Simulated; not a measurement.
# How long does CCSD(T) take for CH4GaLiO?

CH4GaLiO has 8 atoms, and is taken here as neutral and with spin multiplicity 1. A run at the CCSD(T)/def2-TZVP level (148 basis functions) finished in 32 s, on 2 threads of an Arm Neoverse V1.

Neighbour distances include: Ga–O 2.04 Å, Ga–C 2.29 Å, Li–Ga 2.66 Å, Li–O 1.71 Å. Single points, computed with an electronic-structure code. Each run used 2 threads of an Arm Neoverse V1.

| Method | Basis | Energy (hartree) | Correlation energy (hartree) | HOMO–LUMO gap (eV) | Dipole (D) | Wall time | Notes |
| --- | --- | --- | --- | --- | --- | --- | --- |
| PBE0 | def2-TZVPD (184 functions) | −2047.81800 | – | 4.29 | 4.31 | 5.7 s | also forces |
| CCSD(T) | def2-TZVP (148 functions) | −2046.58692 | −0.72950 | – | – | 32 s | 11 frozen orbitals |

No ratio is drawn from the two times, since the runs differ in settings.

Another geometry was used too. Neighbour distances include: Ga–O 2.07 Å, Ga–C 2.23 Å, Li–Ga 2.95 Å, Li–O 1.69 Å. Single point, computed with an electronic-structure code. Settings: def2-SVP (89 functions); no search from other starts. r²SCAN-D4 took 1.8 s on 2 threads of an Arm Neoverse V1. Result: energy −2047.74832 hartree.

The CCSD(T)/def2-TZVP run was launched with `dft run input.yaml --threads 2 --pin off --max-ram 4350MiB --events-out events.jsonl --progress --plain --runs-dir runs`.

Times are wall-clock times, each measured once on a host shared with other jobs, which makes it rough. The program was a development build of December 2026, and later builds may differ in speed. Unless noted, its times include a search for a lower state from other starts. Results belong to these settings; their convergence is not shown here.
